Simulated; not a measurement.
# Timings for CHBrCuF: PBE0 and CCSD(T)

CHBrCuF has 5 atoms, and is taken here as neutral and with spin multiplicity 1. A run at the CCSD(T)/def2-TZVP level (161 basis functions) took 2.2 min, on 2 threads of an Arm Neoverse V1. Every run below took under five minutes.

Neighbour distances include: Cu–Br 3.08 Å, C–Br 2.00 Å, Cu–C 1.88 Å, C–F 1.36 Å. Single points, computed with an electronic-structure code. Each run used 2 threads of an Arm Neoverse V1.

| Method | Basis | Energy (hartree) | Correlation energy (hartree) | HOMO–LUMO gap (eV) | Dipole (D) | Wall time | Notes |
| --- | --- | --- | --- | --- | --- | --- | --- |
| PBE0 | def2-TZVPD (191 functions) | −4352.57280 | – | 3.97 | 4.16 | 8.7 s | also forces |
| CCSD(T) | def2-TZVP (161 functions) | −4350.57822 | −1.33259 | – | – | 2.2 min | 16 frozen orbitals |

No cost ratio is given, since the runs differ in settings.

The CCSD(T)/def2-TZVP run was launched with `dft run input.yaml --threads 2 --pin off --max-ram 4350MiB --events-out events.jsonl --progress --plain --runs-dir runs`.

Times are wall-clock times, each measured once on a host shared with other jobs, which makes it rough. The times of the program are those of a development build of December 2026. Unless noted, its times include a search for a lower state from other starts. Results belong to these settings; their convergence is not shown here.
